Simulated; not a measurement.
# What r²SCAN and CCSD(T) cost for BNH4Se

BNH4Se (SMILES [NH3+][BH-]=[Se]) has 7 atoms, and is taken here as neutral and with spin multiplicity 1. A run at the CCSD(T)/def2-TZVP level (134 basis functions) took 19 s, on 2 threads of an Arm Neoverse V1.

Neighbour distances: B–Se 1.79 Å, B–N 1.62 Å, N–H 1.02 Å, B–H 1.17 Å. Single points, run with an electronic-structure code. Each run used 2 threads of an Arm Neoverse V1.

| Method | Basis | Energy (hartree) | Wall time | Notes |
| --- | --- | --- | --- | --- |
| r²SCAN-D4 | def2-SVP (80 functions) | −2483.17650 | 1.1 s | no search from other starts |
| HF | STO-3G (32 functions) | −2453.98524 | 0.12 s |  |

No cost ratio is given, since the runs differ in settings.

Another geometry was used too. Neighbour distances: B–Se 1.83 Å, B–N 1.63 Å, N–H 1.02 Å, B–H 1.19 Å. Single point, run with an electronic-structure code. Settings: def2-TZVP (134 functions). CCSD(T) (11 frozen orbitals) took 19 s on 2 threads of an Arm Neoverse V1. Result: energy −2481.99951 hartree, correlation energy −0.63767 hartree.

The CCSD(T)/def2-TZVP run was launched with `dft run input.yaml --threads 2 --pin off --max-ram 4350MiB --events-out events.jsonl --progress --plain --runs-dir runs`.

Each time is the wall time of a single run on a host shared with other jobs, which makes it rough. The times of the program are those of a development build of December 2026. Unless noted, its times include a search for a lower state from other starts. The results hold for the settings shown, and need not be converged.
